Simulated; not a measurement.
# What HF and r²SCAN cost for C2H7BFO

C2H7BFO (SMILES CC[OH+]BF) has 12 atoms, and is taken here with a charge of +1 and with spin multiplicity 1. A run at the r²SCAN-D4/def2-SVP level (105 basis functions) needed 1.8 s, on 2 threads of an Arm Neoverse V1.

Neighbour distances include: C–O 1.48 Å, B–F 1.29 Å, B–O 1.38 Å, C–C 1.51 Å. Single points, run with an electronic-structure code. Hardware for each run: 2 threads of an Arm Neoverse V1.
- r²SCAN-D4 (def2-SVP, 105 functions; no search from other starts): 1.8 s; energy −279.76940 hartree
- HF (STO-3G, 32 functions): 0.14 s; energy −275.06269 hartree

No ratio is drawn from the two times, since the runs differ in settings.

The r²SCAN-D4/def2-SVP run was launched with `dft run input.yaml --threads 2 --pin off --max-ram 4350MiB --events-out events.jsonl --progress --plain --runs-dir runs`.

Each time is the wall time of a single run on a shared host, where other jobs can slow it. The times of the program are those of a development build of December 2026. Unless noted, its times include a search for a lower state from other starts. Results belong to these settings; their convergence is not shown here.
